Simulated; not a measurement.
# How long does CCSD(T) take for BSiNH6O2?

BSiNH6O2 (SMILES NB(O)O[SiH3]) has 11 atoms, and is taken here as neutral and with spin multiplicity 1. A run at the CCSD(T)/def2-TZVPP level (250 basis functions) took 2.0 min, on 4 threads of an Intel Xeon Platinum 8375C (Ice Lake). Every run below took under five minutes.

Neighbour distances include: Si–O 1.65 Å, B–O 1.37 to 1.38 Å, B–N 1.41 Å, Si–H 1.48 to 1.49 Å. Single points, run with an electronic-structure code. Hardware for each run: 4 threads of an Intel Xeon Platinum 8375C (Ice Lake).

| Method | Basis | Energy (hartree) | Correlation energy (hartree) | HOMO–LUMO gap (eV) | Dipole (D) | Wall time | Notes |
| --- | --- | --- | --- | --- | --- | --- | --- |
| LDA | def2-TZVPP (250 functions) | −520.45760 | – | 5.72 | – | 2.1 s |  |
| revPBE-D4 | def2-TZVPP (250 functions) | −523.32729 | – | 5.76 | – | 1.9 s |  |
| B97M-V | def2-TZVPP (250 functions) | −523.33449 | – | 6.33 | – | 6.5 s |  |
| r²SCAN-D4 | def2-TZVPP (250 functions) | −523.30611 | – | 6.64 | 2.75 | 4.4 s | also forces |
| HSE06-D4 | def2-TZVPP (250 functions) | −523.05338 | – | 7.27 | – | 3.5 s |  |
| LC-ωPBE | def2-TZVPP (250 functions) | −523.22046 | – | 12.98 | – | 3.6 s |  |
| PBE0-D4 | def2-TZVPP (250 functions) | −523.07192 | – | 8.04 | – | 2.7 s |  |
| B2PLYP | def2-TZVPP (250 functions) | −523.16962 | – | – | – | 6.0 s | 9 frozen orbitals |
| MP2 | def2-QZVPP (478 functions) | −522.60243 | −0.97600 | – | – | 24 s | 9 frozen orbitals |
| RPA@PBE | def2-TZVPP (250 functions) | −523.00841 | −1.46336 | – | – | 7.5 s | 9 frozen orbitals |
| CCSD(T) | def2-TZVPP (250 functions) | −522.57846 | −0.97298 | – | – | 2.0 min | 9 frozen orbitals |

At the same numerical settings on the same kind of machine, B2PLYP/def2-TZVPP took about 2.9 times as long as LDA/def2-TZVPP, RPA@PBE/def2-TZVPP about 3.6 times and CCSD(T)/def2-TZVPP about 55 times. No ratio to LDA/def2-TZVPP is drawn for r²SCAN-D4/def2-TZVPP or MP2/def2-QZVPP, since the runs differ in settings.

The CCSD(T)/def2-TZVPP run was launched with `dft run in.yaml --threads 4 --pin off --events-out ev --progress --plain --max-ram 10444MiB`.

Times are wall-clock times, each measured once on a host shared with other jobs, which makes it rough. The times of the program are those of a development build of December 2026. Unless noted, its times include a search for a lower state from other starts. Results belong to these settings; their convergence is not shown here.
